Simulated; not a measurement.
# The cost of calculations on C3H9B2Br

C3H9B2Br (SMILES BCB(Br)CC) has 15 atoms, and is taken here as neutral and with spin multiplicity 1. A run at the CCSD(T)/def2-SVP level (147 basis functions) finished in 32 s, on 4 threads of an Arm Neoverse V1.

Neighbour distances include: B–Br 1.95 Å, C–C 1.53 Å, B–C 1.56 to 1.57 Å, C–H 1.10 to 1.11 Å. Single points, computed with an electronic-structure code. Hardware for each run: 4 threads of an Arm Neoverse V1.

| Method | Basis | Energy (hartree) | Correlation energy (hartree) | Wall time | Notes |
| --- | --- | --- | --- | --- | --- |
| MP2 | def2-TZVPP (329 functions) | −2741.72688 | −1.00254 | 8.7 s | 14 frozen orbitals |
| CCSD(T) | def2-SVP (147 functions) | −2741.14943 | −0.91885 | 32 s | 14 frozen orbitals |

No ratio is drawn from the two times, since the runs differ in settings.

Another geometry was used too. Neighbour distances include: B–Br 1.89 Å, C–C 1.53 Å, B–C 1.57 to 1.58 Å, C–H 1.09 to 1.10 Å. Single point, computed with an electronic-structure code. Settings: def2-SVP (147 functions); no search from other starts. r²SCAN-D4 took 1.9 s on 4 threads of an Arm Neoverse V1. Result: energy −2743.06337 hartree.

The CCSD(T)/def2-SVP run was launched with `dft run input.yaml --threads 4 --pin off --max-ram 7830MiB --events-out events.jsonl --progress --plain --runs-dir runs`.

Times are wall-clock times, each measured once on a host shared with other jobs, which makes it rough. The times of the program are those of a development build of December 2026. Unless noted, its times include a search for a lower state from other starts. The results hold for the settings shown, and need not be converged.
